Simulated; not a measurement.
The cost of calculations on AlN2H7O

AlN2H7O has 11 atoms, and is taken here as neutral and with spin multiplicity 1. A run at the CCSD(T)/def2-TZVPP level (233 basis functions) finished in 95 s, on 4 threads of an Intel Xeon at 2.5 GHz.

Neighbour distances include: Al–O 1.70 Å, Al–N 1.76 to 1.77 Å, O–H 0.95 Å, N–H 1.01 Å. No bond of normal length joins AlN2H5O and H2, which come within 2.77 Å. The geometry need not be a minimum. Single points, run with an electronic-structure code. Each run used 4 threads of an Intel Xeon at 2.5 GHz.

Method     Basis                       Energy (hartree)  Correlation energy (hartree)  HOMO–LUMO gap (eV)  Wall time  Notes
LDA        def2-TZVPP (233 functions)  −429.03182        –                             –                   2.9 s
PBE-D4     def2-TZVPP (233 functions)  −431.21839        –                             –                   3.3 s
B97M-V     def2-TZVPP (233 functions)  −431.47300        –                             –                   11 s
r²SCAN-D4  def2-TZVPP (233 functions)  −431.45189        –                             –                   5.5 s
HF         STO-3G (31 functions)       −424.45248        –                             –                   0.25 s
B3LYP-D4   def2-TZVPP (233 functions)  −431.62065        –                             –                   4.6 s
PBE0-D4    def2-TZVPP (233 functions)  −431.25026        –                             7.12                4.5 s
ωB97M-V    def2-TZVPP (233 functions)  −431.48361        –                             –                   10 s
B2PLYP     def2-TZVPP (233 functions)  −431.32568        –                             –                   8.5 s      8 frozen orbitals
MP2        def2-QZVPP (451 functions)  −430.82545        −0.84454                      –                   28 s       8 frozen orbitals
RPA@PBE    def2-TZVPP (233 functions)  −431.17867        −1.25892                      –                   8.0 s      8 frozen orbitals
CCSD(T)    def2-TZVPP (233 functions)  −430.80327        −0.84054                      –                   95 s       8 frozen orbitals

With matching settings and hardware, B2PLYP/def2-TZVPP took about 2.6 times as long as PBE-D4/def2-TZVPP, RPA@PBE/def2-TZVPP about 2.4 times and CCSD(T)/def2-TZVPP about 28 times. No ratio to PBE-D4/def2-TZVPP is drawn for MP2/def2-QZVPP, since the runs differ in settings.

The CCSD(T)/def2-TZVPP run was launched with:
    dft run in.yaml --threads 4 --pin off --events-out ev --progress --plain --max-ram 9574MiB

Times are wall-clock times, each measured once on a shared host, where other jobs can slow it. The program was a development build of December 2026, and later builds may differ in speed. Unless noted, its times include a search for a lower state from other starts. Results belong to these settings; their convergence is not shown here.
